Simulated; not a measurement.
How long does CCSD(T) take for Fe3?

Fe3 has 3 atoms, and is taken here with a charge of +1 and with spin multiplicity 6, which need not be its ground state. A run at the CCSD(T)/def2-TZVP level (135 basis functions) took 5.8 min, on 4 threads of an Arm Neoverse V2, building on an earlier run. Every run below took under ten minutes.

Neighbour distances: Fe–Fe 2.39 to 2.50 Å. Single points, computed with an electronic-structure code. Settings: def2-TZVP (135 functions); unrestricted; no search from other starts; started from an earlier run.

Method     Energy (hartree)  Correlation energy (hartree)  Wall time  Hardware                    Notes
PBE-D4     −3790.17385       –                             22 s       2 threads, Arm Neoverse V2
r²SCAN-D4  −3790.79963       –                             2.8 min    2 threads, Arm Neoverse V2
HF         −3786.84216       –                             30 s       2 threads, Arm Neoverse V2
HSE06-D4   −3790.15181       –                             71 s       2 threads, Arm Neoverse V2
PBE0-D4    −3790.14188       –                             48 s       2 threads, Arm Neoverse V2
ωB97X-V    −3790.35553       –                             96 s       4 threads, Arm Neoverse V2
RPA@PBE    −3788.78217       −2.34869                      19 s       4 threads, Arm Neoverse V2  15 frozen orbitals
CCSD(T)    −3788.30132       −1.31916                      5.8 min    4 threads, Arm Neoverse V2  15 frozen orbitals

No ratio to PBE-D4 is drawn for the higher levels, because of different hardware or settings or a start from an earlier run. Some correlated runs don't start from the lowest Hartree–Fock determinant. ⟨S²⟩ of the unrestricted determinant reaches 12.66, against 8.75 for a pure spin state. The T1 diagnostic reaches 0.067, so coupled cluster is less dependable here than usual.

The CCSD(T) run was launched with:
    dft run in.yaml --threads 4 --pin off --events-out ev --progress --plain --max-ram 3916MiB

Times are wall-clock times, each measured once on a host shared with other jobs, which makes it rough. The program was a development build of December 2026, and later builds may differ in speed. Unless noted, its times include a search for a lower state from other starts. Results belong to these settings; their convergence is not shown here.
